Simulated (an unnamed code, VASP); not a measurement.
LaAuBi2: results and run times by method

The system is a periodic cell of composition LaAuBi2. A run at the r²SCAN level (32 atoms, 2×2×2 shifted k mesh) finished in 6.1 s in the unnamed code, on 8 threads of an Intel Xeon Platinum 8488C (Sapphire Rapids).

Cell: 32 atoms, space group P4/nmm, edges of 9.381, 9.381 and 10.244 Å, angles of 90°, 28.17 Å³ per atom. Single point with forces and stress, computed with the unnamed code. Settings: plane waves to 500 eV with PAW; a 2×2×2 shifted k mesh; no spin polarisation. r²SCAN took 6.1 s on 8 threads of an Intel Xeon Platinum 8488C (Sapphire Rapids). Result: gap 0.21 eV, pressure 0.0 GPa, largest force 0.162 eV/Å.

Another cell: 32 atoms, space group P4/nmm, edges of 9.327, 9.327 and 9.917 Å, angles of 90°, 26.96 Å³ per atom. Single point with forces and stress, run with VASP 6.6.1. Settings: plane waves to 500 eV with PAW (Au, Bi_d, La); a 2×2×2 shifted k mesh; no spin polarisation; PBEsol. Result: pressure −0.1 GPa, largest force 0.177 eV/Å.

The r²SCAN run was launched with:
    dft run input.yaml --threads 8 --pin off --max-ram 14336MiB --backend cpu --events-out ev --progress --plain --runs-dir out

Each time is the wall time of a single run on a shared host, where other jobs can slow it. The unnamed code was a development build of December 2026, and later builds may differ in speed. Gaps are read on the k mesh, which can miss the band edges. Results belong to these settings; their convergence is not shown here.
